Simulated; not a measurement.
Timings for CH8OSSi2: PBE, CCSD(T) and more

CH8OSSi2 (SMILES O[SiH2]C[SiH2]S) has 13 atoms, and is taken here as neutral and with spin multiplicity 1. A run at the CCSD(T)/def2-TZVPP level (300 basis functions) took 5.5 min, on 4 threads of an Arm Neoverse V1.

Neighbour distances include: Si–S 2.14 Å, Si–O 1.65 Å, Si–C 1.87 Å, S–H 1.34 Å. Single points, run with an electronic-structure code. Hardware for each run: 4 threads of an Arm Neoverse V1.

Method     Basis                       Energy (hartree)  Correlation energy (hartree)  HOMO–LUMO gap (eV)  Dipole (D)  Wall time  Notes
PBE-D4     def2-TZVPP (300 functions)  −1094.88123       –                             5.10                2.37        3.7 s      also forces
r²SCAN-D4  def2-TZVPP (300 functions)  −1095.35166       –                             5.76                2.44        7.0 s      also forces
B3LYP-D4   def2-TZVPP (300 functions)  −1095.57553       –                             6.71                2.36        8.0 s      also forces
PBE0-D4    def2-TZVPP (300 functions)  −1094.98419       –                             7.17                –           5.0 s
ωB97X-V    def2-TZVPP (300 functions)  −1095.30487       –                             11.51               –           12 s
B2PLYP     def2-TZVPP (300 functions)  −1095.03254       –                             –                   –           8.5 s      17 frozen orbitals
MP2        def2-QZVPP (564 functions)  −1093.91200       −0.91073                      –                   –           36 s       17 frozen orbitals
CCSD(T)    def2-TZVPP (300 functions)  −1093.90912       −0.94321                      –                   –           5.5 min    17 frozen orbitals

With matching settings and hardware, r²SCAN-D4/def2-TZVPP took about 1.9 times as long as PBE-D4/def2-TZVPP, and B3LYP-D4/def2-TZVPP about 2.2 times. No ratio to PBE-D4/def2-TZVPP is drawn for the other higher levels, since the runs differ in settings.

The CCSD(T)/def2-TZVPP run was launched with:
    dft run in.yaml --threads 4 --pin off --events-out ev --progress --plain --max-ram 10444MiB

Times are wall-clock times, each measured once on a host shared with other jobs, which makes it rough. The times of the program are those of a development build of December 2026. Unless noted, its times include a search for a lower state from other starts. The results hold for the settings shown, and need not be converged.
